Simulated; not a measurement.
Timings for MgHf30O64: PBEsol and HSE06

The system is a supercell of composition MgHf30O64. A run at the HSE06 level (95 atoms, 1×1×1 shifted k mesh) finished in 60 s, on one NVIDIA GB200 GPU and 8 threads of an Arm Neoverse V2. Every run below took under five minutes.

Cell: 95 atoms, edges of 10.457, 10.035 and 10.083 Å, angles of 90°, 11.14 Å³ per atom. Single point with forces, populations and analysis of states, run with an electronic-structure code. Settings: plane waves to 420 eV with PAW; a 1×1×1 shifted k mesh; no spin polarisation; symmetry off. HSE06 took 60 s on one NVIDIA GB200 GPU and 8 threads of an Arm Neoverse V2. Result: gap 0.32 eV, largest force 0.799 eV/Å.

The forces show that the atoms are well away from equilibrium.

Starting cell: 95 atoms, edges of 10.457, 10.035 and 10.083 Å, angles of 90°, 11.14 Å³ per atom. Its atoms' positions may differ from those above. Relaxation of the atoms, run with an electronic-structure code. Further output: populations. Settings: plane waves to 420 eV with PAW; a 1×1×1 shifted k mesh; no spin polarisation; symmetry off. PBEsol took 34 s on one NVIDIA GB200 GPU and 8 threads of an Arm Neoverse V2. Result: gap 0.05 eV.

The HSE06 run was launched with:
    dft run in.yaml --threads 8 --pin off --max-ram 118750MiB --runs-dir r --events-out ev --progress --plain --backend cuda --devices 0, --max-vram 170GiB

Each time is the wall time of a single run on a host shared with other jobs, which makes it rough. Other jobs may have used the GPU too. The times of the program are those of a development build of December 2026. Gaps lie between the cell's highest filled and lowest empty level on the k mesh. Results belong to these settings; their convergence is not shown here.
